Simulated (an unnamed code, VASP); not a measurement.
# SeOBr: results and run times by method

The system is a crystal of composition SeOBr. A run at the r²SCAN level (6 atoms, 9×10×5 k mesh) took 8.2 min in VASP, with 1 MPI rank on an Intel Xeon Platinum 8259CL (Cascade Lake).

Cell: 6 atoms, space group Pmmn, edges of 3.800, 3.294 and 7.554 Å, angles of 90°, 15.76 Å³ per atom. Single point with forces and stress, computed with VASP 6.6.1. Settings: plane waves to 520 eV with PAW (Br, O, Se); a 9×10×5 k mesh; no spin polarisation. r²SCAN took 8.2 min with 1 MPI rank on an Intel Xeon Platinum 8259CL (Cascade Lake). Result: no gap, pressure 45.6 GPa, largest force 4.299 eV/Å.

The forces show that the atoms are well away from equilibrium. The time of r²SCAN includes a first step with PBE, which took 2.1 min.

Another cell: 6 atoms, space group Pmmn, edges of 3.691, 3.292 and 7.885 Å, angles of 90°, 15.97 Å³ per atom. Single point with forces, stress, bands on a path, DOS, Bader charges, populations and fields on a grid, run with the unnamed code. Settings: plane waves to 420 eV with PAW; a 9×10×5 k mesh; no spin polarisation; started from an earlier run. PBE result: no gap, pressure 49.1 GPa, largest force 3.986 eV/Å.

The forces show that the atoms are well away from equilibrium.

Each step of the r²SCAN run was launched with `mpirun -np 1 vasp_std > vasp.out`.

Times are wall-clock times, each measured once on a shared host, where other jobs can slow it. The unnamed code was a development build of December 2026. Results belong to these settings; their convergence is not shown here.
